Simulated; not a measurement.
# Si2H2S: results and run times by method

Si2H2S (SMILES [Si-]1=[S+][SiH2]1) has 5 atoms, and is taken here as neutral and with spin multiplicity 1. A run at the CCSD(T)/def2-TZVPP level (154 basis functions) took 15 s, on 1 thread of an Intel Xeon at 2.6 GHz (Ice Lake).

Neighbour distances: Si–S 2.14 to 2.17 Å, Si–Si 2.33 Å, Si–H 1.49 Å. Single points, computed with an electronic-structure code. Hardware for each run: 1 thread of an Intel Xeon at 2.6 GHz (Ice Lake).
- PBE0 (def2-TZVPD, 150 functions; also forces): 4.8 s; energy −978.03031 hartree, HOMO–LUMO gap 3.74 eV, dipole 0.99 D
- CCSD(T) (def2-TZVPP, 154 functions; 15 frozen orbitals): 15 s; energy −977.04075 hartree, correlation energy −0.45321 hartree

No ratio is drawn from the two times, since the runs differ in settings.

Another geometry was used too. Neighbour distances: Si–S 2.20 to 2.23 Å, Si–Si 2.29 Å, Si–H 1.46 Å. Single point, computed with an electronic-structure code. Settings: def2-SVP (64 functions); no search from other starts. r²SCAN-D4 took 1.2 s on 1 thread of an Intel Xeon at 2.6 GHz (Ice Lake). Result: energy −977.98823 hartree.

The CCSD(T)/def2-TZVPP run was launched with `dft run input.yaml --threads 1 --pin off --max-ram 2610MiB --events-out events.jsonl --progress --plain --runs-dir runs`.

Each time is the wall time of a single run on a shared host, where other jobs can slow it. The times of the program are those of a development build of December 2026. Unless noted, its times include a search for a lower state from other starts. The results hold for the settings shown, and need not be converged.
